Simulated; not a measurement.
# What r²SCAN and CCSD(T) cost for CH3AlGaO

CH3AlGaO has 7 atoms, and is taken here with a charge of +1 and with spin multiplicity 1. A run at the CCSD(T)/def2-TZVP level (165 basis functions) finished in 28 s, on 2 threads of an Intel Xeon Platinum 8259CL (Cascade Lake). Every run below took under a minute.

Neighbour distances: Ga–O 1.95 Å, Al–O 1.64 Å, Al–C 1.93 Å, C–H 1.10 Å. Single points, computed with an electronic-structure code. Each one ran with 2 threads of an Intel Xeon Platinum 8259CL (Cascade Lake).
- PBE0 (def2-TZVPD, 201 functions; also forces): 6.3 s; energy −2281.81827 hartree, HOMO–LUMO gap 5.42 eV
- CCSD(T) (def2-TZVP, 165 functions; 16 frozen orbitals): 28 s; energy −2280.26706 hartree, correlation energy −0.69675 hartree

No ratio is drawn from the two times, since the runs differ in settings.

Another geometry was used too. Neighbour distances: Ga–O 2.01 Å, Al–O 1.62 Å, Al–C 1.96 Å, C–H 1.10 Å. Single point, computed with an electronic-structure code. Settings: def2-SVP (93 functions); no search from other starts. r²SCAN-D4 took 1.7 s on 2 threads of an Intel Xeon Platinum 8259CL (Cascade Lake). Result: energy −2281.74604 hartree, HOMO–LUMO gap 4.56 eV.

The CCSD(T)/def2-TZVP run was launched with `dft run input.yaml --threads 2 --pin off --max-ram 4350MiB --events-out events.jsonl --progress --plain --runs-dir runs`.

Times are wall-clock times, each measured once on a shared host, where other jobs can slow it. The times of the program are those of a development build of December 2026. Unless noted, its times include a search for a lower state from other starts. The results hold for the settings shown, and need not be converged.
